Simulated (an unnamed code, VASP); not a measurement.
# How long does HSE06 take for LaSb?

The system is a slab of composition LaSb. A run at the HSE06 level (2 atoms, 6×6×1 k mesh) needed 65 s in the unnamed code, on one NVIDIA H100 GPU and 2 threads of an AMD EPYC 7R13 (Zen 3).

Cell: 2 atoms, edges of 5.307, 5.307 and 24.600 Å, angles of 90°, 90° and 120°. Single points with forces, stress and bands on a path, run with the unnamed code. Settings: a 6×6×1 k mesh; no spin polarisation.

| Method | Basis | Gap (eV) | Wall time | Hardware | Notes |
| --- | --- | --- | --- | --- | --- |
| PBE | PAW, 420 eV | 1.41 | 8.1 s | 2 threads, AMD EPYC 7R13 (Zen 3) |  |
| r²SCAN | PAW, 500 eV | 1.80 | 12 s | 2 threads, AMD EPYC 7R13 (Zen 3) | also fields on a grid |
| HSE06 | PAW, 420 eV | 2.10 | 65 s | 1 × NVIDIA H100 + 2 threads, AMD EPYC 7R13 (Zen 3) |  |
| PBE0 | PAW, 420 eV | 2.77 | 86 s | 1 × NVIDIA H100 + 2 threads, AMD EPYC 7R13 (Zen 3) | also fields on a grid |
| r²SCAN0 | PAW, 500 eV | 2.92 | 78 s | 1 × NVIDIA H100 + 2 threads, AMD EPYC 7R13 (Zen 3) | also fields on a grid |

No ratio to PBE is drawn for the higher levels, since the runs differ in hardware or settings. The gap is 0.69 eV wider with HSE06 than with PBE.

Another structure of this composition, at the start: 2 atoms, edges of 5.311, 5.311 and 24.600 Å, angles of 90°, 90° and 120°. Relaxations of the atoms and part of the cell, run with the unnamed code. Settings: a 6×6×1 k mesh; no spin polarisation. Each one ran with one NVIDIA H100 GPU and 2 threads of an AMD EPYC 7R13 (Zen 3).

| Method | Basis | Gap (eV) | Wall time |
| --- | --- | --- | --- |
| LDA | PAW, 420 eV | 1.29 | 17 s |
| r²SCAN | PAW, 500 eV | 1.79 | 7.5 s |

No cost ratio is given, since the runs differ in settings.

Cell: 2 atoms, edges of 5.307, 5.307 and 24.600 Å, angles of 90°, 90° and 120°. Single points with forces and stress, computed with VASP 6.6.1. Settings: a 6×6×1 k mesh; no spin polarisation.

| Method | Basis | Gap (eV) | Hardware |
| --- | --- | --- | --- |
| PBE | PAW (La, Sb), 400 eV | 1.42 | 1 MPI rank, AMD EPYC 9R14 (Zen 4) |
| r²SCAN | PAW (La, Sb), 440 eV | 1.80 | 1 MPI rank, AMD EPYC 9R14 (Zen 4) |
| r²SCAN0 | PAW (La, Sb), 440 eV | 2.97 | 1 MPI rank, Intel Xeon |

The starting cell is the same as just above. Relaxation of the atoms and part of the cell, computed with the unnamed code. Settings: plane waves to 420 eV with PAW; a 6×6×1 k mesh; no spin polarisation. HSE06 took 2.4 min on one NVIDIA H100 GPU and 2 threads of an AMD EPYC 7R13 (Zen 3). Result: gap 2.10 eV.

Each step of the r²SCAN0 (VASP) run was launched with `mpirun -np 1 vasp_std > vasp.out`.

Each time is the wall time of a single run on a host shared with other jobs, which makes it rough. Other jobs may have used the GPU too. The times of the unnamed code are those of a development build of December 2026. Gaps lie between the cell's highest filled and lowest empty level on the k mesh. Results belong to these settings; their convergence is not shown here.
